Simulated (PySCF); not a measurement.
# C7H12GaN: results and run times by method

C7H12GaN (SMILES CC#CC1CC[N]([GaH2])C1) has 21 atoms, and is taken here as neutral and with spin multiplicity 1. An NMR calculation at the PBE0/pcSseg-1 level (237 basis functions) finished in 57 s in PySCF, on 1 thread of an Arm Neoverse V1. Every run below took under five minutes.

Neighbour distances include: Ga–N 1.87 Å, C–N 1.44 to 1.46 Å, C–C 1.22 to 1.56 Å, Ga–H 1.57 Å. NMR calculations, run with PySCF 2.14.0 (with in-house routines). Settings: pcSseg-1 (237 functions); density fitting. Each run used 1 thread of an Arm Neoverse V1.

| Method | Mean C shielding (ppm) | Mean H shielding (ppm) | HOMO–LUMO gap (eV) | Wall time | Notes |
| --- | --- | --- | --- | --- | --- |
| PBE0 | 131.4 | 28.47 | 6.11 | 57 s | continuum solvent, tetrahydrofuran |
| ωB97X-D | 131.6 | 28.68 | 9.53 | 77 s |  |

No ratio is drawn from the two times, since the runs differ in settings.

Each time is the wall time of a single run on a shared host, where other jobs can slow it. Results belong to these settings; their convergence is not shown here.
